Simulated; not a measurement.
# Timings for C5H5ClO2: r²SCAN, CCSD(T) and more

C5H5ClO2 (SMILES COc1ccc(Cl)o1) has 13 atoms, and is taken here as neutral and with spin multiplicity 1. A run at the CCSD(T)/def2-SVP level (141 basis functions) needed 71 s, on 2 threads of an Arm Neoverse V1. Every run below took under five minutes.

Neighbour distances: C–Cl 1.70 Å, C–O 1.32 to 1.41 Å, C–C 1.36 to 1.44 Å, C–H 1.09 to 1.10 Å. Single points, computed with an electronic-structure code. Each run used 2 threads of an Arm Neoverse V1.

| Method | Basis | Energy (hartree) | Correlation energy (hartree) | Wall time | Notes |
| --- | --- | --- | --- | --- | --- |
| MP2 | def2-TZVPP (329 functions) | −803.01945 | −1.44992 | 25 s | 12 frozen orbitals |
| CCSD(T) | def2-SVP (141 functions) | −802.25689 | −1.24245 | 71 s | 12 frozen orbitals |

No ratio is drawn from the two times, since the runs differ in settings.

Another geometry was used too. Neighbour distances: C–Cl 1.70 Å, C–O 1.34 to 1.41 Å, C–C 1.36 to 1.42 Å, C–H 1.07 to 1.09 Å. Single point, computed with an electronic-structure code. Settings: def2-SVP (141 functions); no search from other starts. r²SCAN-D4 took 4.2 s on 2 threads of an Arm Neoverse V1. Result: energy −803.52993 hartree, HOMO–LUMO gap 4.77 eV.

The CCSD(T)/def2-SVP run was launched with `dft run input.yaml --threads 2 --pin off --max-ram 5220MiB --events-out events.jsonl --progress --plain --runs-dir runs`.

Each time is the wall time of a single run on a host shared with other jobs, which makes it rough. The program was a development build of December 2026, and later builds may differ in speed. Unless noted, its times include a search for a lower state from other starts. The results hold for the settings shown, and need not be converged.
